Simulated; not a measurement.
# CH7AlCaGe: results and run times by method

CH7AlCaGe has 11 atoms, and is taken here as neutral and with spin multiplicity 1. A run at the r²SCAN-D4/def2-SVP level (123 basis functions) finished in 3.9 s, on 2 threads of an Arm Neoverse V2. Every run below took under ten seconds.

Neighbour distances include: Ca–Ge 2.65 Å, Al–Ge 2.91 Å, Ge–C 2.06 Å, Ca–Al 2.87 Å. Single points, run with an electronic-structure code. Each run used 2 threads of an Arm Neoverse V2.

| Method | Basis | Energy (hartree) | Wall time | Notes |
| --- | --- | --- | --- | --- |
| r²SCAN-D4 | def2-SVP (123 functions) | −3038.72457 | 3.9 s | no search from other starts |
| HF | STO-3G (52 functions) | −3002.06926 | 0.30 s |  |

No ratio is drawn from the two times, since the runs differ in settings.

The r²SCAN-D4/def2-SVP run was launched with `dft run input.yaml --threads 2 --pin off --max-ram 4350MiB --events-out events.jsonl --progress --plain --runs-dir runs`.

Times are wall-clock times, each measured once on a host shared with other jobs, which makes it rough. The times of the program are those of a development build of December 2026. Unless noted, its times include a search for a lower state from other starts. The results hold for the settings shown, and need not be converged.
